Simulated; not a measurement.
# C2H8BGaO at 8 levels of theory: results, times and hardware

C2H8BGaO has 13 atoms, and is taken here with a charge of +1 and with spin multiplicity 2. A run at the CCSD(T)/def2-TZVPP level (284 basis functions) finished in 25 s, on one NVIDIA H100 GPU and 2 threads of an AMD EPYC 7R13 (Zen 3).

Neighbour distances include: Ga–O 2.33 Å, Ga–B 2.10 Å, C–O 1.45 Å, B–C 1.55 to 1.57 Å. Single points, computed with an electronic-structure code. Settings: unrestricted. Each run used one NVIDIA H100 GPU and 2 threads of an AMD EPYC 7R13 (Zen 3).

| Method | Basis | Energy (hartree) | Correlation energy (hartree) | Wall time | Notes |
| --- | --- | --- | --- | --- | --- |
| PBE-D4 | def2-TZVPP (284 functions) | −2105.16261 | – | 4.7 s |  |
| r²SCAN-D4 | def2-TZVPP (284 functions) | −2105.57172 | – | 4.9 s |  |
| B3LYP-D4 | def2-TZVPP (284 functions) | −2105.75756 | – | 5.0 s |  |
| PBE0-D4 | def2-TZVPP (284 functions) | −2105.21836 | – | 4.8 s |  |
| ωB97M-V | def2-TZVPP (284 functions) | −2105.48096 | – | 9.0 s |  |
| B2PLYP | def2-TZVPP (284 functions) | −2105.15617 | – | 8.0 s | 13 frozen orbitals |
| MP2 | def2-QZVPP (557 functions) | −2104.17155 | −1.18290 | 10 s | 13 frozen orbitals |
| CCSD(T) | def2-TZVPP (284 functions) | −2103.90990 | −0.97054 | 25 s | 13 frozen orbitals |

No ratio to PBE-D4/def2-TZVPP is drawn for the higher levels, because of different settings or searches for a lower state.

The CCSD(T)/def2-TZVPP run was launched with `dft run in.yaml --threads 2 --pin off --events-out ev --progress --plain --max-ram 22528MiB --backend cuda --devices 0, --max-vram 18GiB`.

Times are wall-clock times, each measured once on a host shared with other jobs, which makes it rough. Other jobs may have used the GPU too. The program was a development build of December 2026, and later builds may differ in speed. Unless noted, its times include a search for a lower state from other starts. Results belong to these settings; their convergence is not shown here.
